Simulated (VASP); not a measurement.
# How long does r²SCAN take for TmIn?

The system is a crystal of composition TmIn. A run at the r²SCAN level (2 atoms, 10×10×10 k mesh) needed 13 min in VASP, with 1 MPI rank on an Intel Xeon.

Cell: 2 atoms, space group Pm-3m, edges of 3.739 Å, angles of 90°, 26.14 Å³ per atom. Single points, run with VASP 6.6.1.

| Method | Basis | k mesh | Gap (eV) | Pressure (GPa) | Net moment (μB) | Wall time | Hardware | Notes |
| --- | --- | --- | --- | --- | --- | --- | --- | --- |
| LDA | PAW (In_d, Tm), 600 eV | 8×8×8 | none | −2.0 | – | 78 s | 1 MPI rank, AMD EPYC (Zen 5) | no spin polarisation |
| PBE | PAW (In_d, Tm), 520 eV | 7×7×7 | none | 2.7 | 1.25 | 50 s | 1 MPI rank, AMD EPYC 9R45 (Zen 5) | spin-polarised; also populations |
| r²SCAN | PAW (In_d, Tm), 800 eV | 10×10×10 | none | 0.9 | 1.53 | 13 min | 1 MPI rank, Intel Xeon | spin-polarised; also populations |

No ratio to PBE is drawn for r²SCAN, since the runs differ in hardware and settings. The time of r²SCAN includes a first step with PBE, which took 3.7 min.

The starting cell is the same as above. Relaxation of cell and atoms, computed with VASP 6.6.1. Further output: populations. Settings: plane waves to 600 eV with PAW (In_d, Tm); a 7×7×7 k mesh; spin-polarised. r²SCAN took 25 min with 1 MPI rank on an AMD EPYC 9R45 (Zen 5). Result: relaxed volume 26.64 Å³/atom, no gap, net moment 1.46 μB.

Each step of the r²SCAN (single point) run was launched with `mpirun -np 1 vasp_std > vasp.out`.

Each time is the wall time of a single run on a shared host, where other jobs can slow it. Some runs may not have reached the lowest state. The results hold for the settings shown, and need not be converged.
